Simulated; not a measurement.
The cost of calculations on C4H6Na

C4H6Na has 11 atoms, and is taken here as neutral and with spin multiplicity 2. A run at the r²SCAN-D4/def2-SVP level (101 basis functions) finished in 4.5 s, on 2 threads of an Arm Neoverse V1. Every run below took under ten seconds.

Neighbour distances: Na–C 2.24 to 3.00 Å, C–C 1.37 to 1.52 Å, Na–H 2.43 Å, C–H 1.08 to 1.10 Å. Single points, run with an electronic-structure code. Settings: unrestricted. Each one ran with 2 threads of an Arm Neoverse V1.

Method     Basis                     Energy (hartree)  Wall time  Notes
r²SCAN-D4  def2-SVP (101 functions)  −317.92953        4.5 s      no search from other starts
HF         STO-3G (35 functions)     −312.85572        0.18 s

No cost ratio is given, since the runs differ in settings. ⟨S²⟩ of the unrestricted determinant reaches 1.00, against 0.75 for a pure spin state.

The r²SCAN-D4/def2-SVP run was launched with:
    dft run input.yaml --threads 2 --pin off --max-ram 4350MiB --events-out events.jsonl --progress --plain --runs-dir runs

Times are wall-clock times, each measured once on a shared host, where other jobs can slow it. The times of the program are those of a development build of December 2026. Unless noted, its times include a search for a lower state from other starts. Results belong to these settings; their convergence is not shown here.
